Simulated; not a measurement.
# The cost of calculations on AuCd

The system is a crystal of composition AuCd. A relaxation of cell and atoms at the r²SCAN level (6 atoms, 4×6×4 k mesh) took 26 min, on 1 thread of an Arm Neoverse N1.

Starting cell: 6 atoms, space group P2/m, edges of 4.899, 3.097 and 7.438 Å, angles of 90°, 105.5° and 90°, 18.13 Å³ per atom. Relaxations of cell and atoms, run with an electronic-structure code. Settings: a 4×6×4 k mesh; no spin polarisation.

| Method | Basis | Relaxed volume (Å³/atom) | Gap (eV) | Wall time | Hardware |
| --- | --- | --- | --- | --- | --- |
| PBE | PAW, 420 eV | 23.86 | none | 2.7 min | 4 threads, Intel Xeon Platinum 8259CL (Cascade Lake) |
| PBEsol | PAW, 420 eV | 19.21 | none | 7.6 min | 1 thread, Arm Neoverse V1 |
| r²SCAN | PAW, 500 eV | 22.98 | none | 26 min | 1 thread, Arm Neoverse N1 |

No ratio to PBE is drawn for r²SCAN, since the runs differ in hardware and settings.

The r²SCAN run was launched with `dft run input.yaml --threads 1 --pin off --max-ram 2560MiB --backend cpu --events-out ev --progress --plain --runs-dir out`.

Each time is the wall time of a single run on a shared host, where other jobs can slow it. The program was a development build of December 2026, and later builds may differ in speed. The results hold for the settings shown, and need not be converged.
